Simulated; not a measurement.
How long does B3LYP5 take for C3H4Te?

C3H4Te has 8 atoms, and is taken here with a charge of +1 and with spin multiplicity 2. A run at the B3LYP5/def2-TZVPP level (199 basis functions) took 14 s, on 2 threads of an Arm Neoverse V2.

Neighbour distances: C–Te 2.17 Å, C–C 1.20 to 1.44 Å, Te–H 1.66 Å, C–H 1.06 to 1.09 Å. Single point with forces, run with an electronic-structure code. Settings: x2c-TZVPPall (209 functions); restricted open-shell. B97M-V took 55 s on 2 threads of an Arm Neoverse V2. Result: energy −6909.15165 hartree.

Another geometry was used too. Neighbour distances: C–Te 2.09 Å, C–C 1.23 to 1.42 Å, Te–H 1.67 Å, C–H 1.04 to 1.13 Å. The geometry need not be a minimum. Single point with forces, computed with an electronic-structure code. Settings: def2-TZVPP (199 functions); unrestricted; density fitting; core potential. B3LYP5 took 14 s on 2 threads of an Arm Neoverse V2. Result: energy −384.32145 hartree.

The B3LYP5/def2-TZVPP run was launched with:
    dft run in.yaml --threads 2 --pin off --events-out ev --progress --plain --max-ram 4352MiB

Times are wall-clock times, each measured once on a host shared with other jobs, which makes it rough. The times of the program are those of a development build of December 2026. Unless noted, its times include a search for a lower state from other starts. Results belong to these settings; their convergence is not shown here.
